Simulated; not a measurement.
# C2H6F2Si2: results and run times by method

C2H6F2Si2 (SMILES C=C[SiH2][SiH](F)F) has 12 atoms, and is taken here as neutral and with spin multiplicity 1. A run at the CCSD(T)/def2-TZVPP level (292 basis functions) took 9.5 s, on one NVIDIA H100 GPU and 2 threads of an AMD EPYC 7R13 (Zen 3). Every run below took under ten seconds.

Neighbour distances include: Si–Si 2.35 Å, Si–F 1.59 to 1.60 Å, Si–C 1.86 Å, C–C 1.33 Å. Single points, computed with an electronic-structure code. Hardware for each run: one NVIDIA H100 GPU and 2 threads of an AMD EPYC 7R13 (Zen 3).

| Method | Basis | Energy (hartree) | Correlation energy (hartree) | HOMO–LUMO gap (eV) | Dipole (D) | Wall time | Notes |
| --- | --- | --- | --- | --- | --- | --- | --- |
| PBE-D4 | def2-TZVPP (292 functions) | −858.14601 | – | 4.81 | 2.27 | 2.6 s | also forces |
| r²SCAN-D4 | def2-TZVPP (292 functions) | −858.55953 | – | 5.24 | 2.34 | 2.7 s | also forces |
| PBE0-D4 | def2-TZVPP (292 functions) | −858.21336 | – | 6.89 | – | 2.3 s |  |
| ωB97M-V | def2-TZVPP (292 functions) | −858.60759 | – | 10.96 | 2.43 | 7.0 s | also forces |
| ωB97X-V | def2-TZVPP (292 functions) | −858.55864 | – | 11.33 | – | 4.8 s |  |
| B2PLYP | def2-TZVPP (292 functions) | −858.32412 | – | – | – | 2.7 s | 14 frozen orbitals |
| MP2 | def2-QZVPP (548 functions) | −857.41055 | −1.14604 | – | – | 5.5 s | 14 frozen orbitals |
| CCSD(T) | def2-TZVPP (292 functions) | −857.37741 | −1.14450 | – | – | 9.5 s | 14 frozen orbitals |

No ratio to PBE-D4/def2-TZVPP is drawn for the higher levels, because of different settings or a GPU on a shared host. A busy host probably lengthened the runs of ωB97M-V/def2-TZVPP, ωB97X-V/def2-TZVPP and B2PLYP/def2-TZVPP.

The CCSD(T)/def2-TZVPP run was launched with `dft run in.yaml --threads 2 --pin off --events-out ev --progress --plain --max-ram 22528MiB --backend cuda --devices 0, --max-vram 18GiB`.

Each time is the wall time of a single run on a host shared with other jobs, which makes it rough. Other jobs may have used the GPU too. The program was a development build of December 2026, and later builds may differ in speed. Unless noted, its times include a search for a lower state from other starts. Results belong to these settings; their convergence is not shown here.
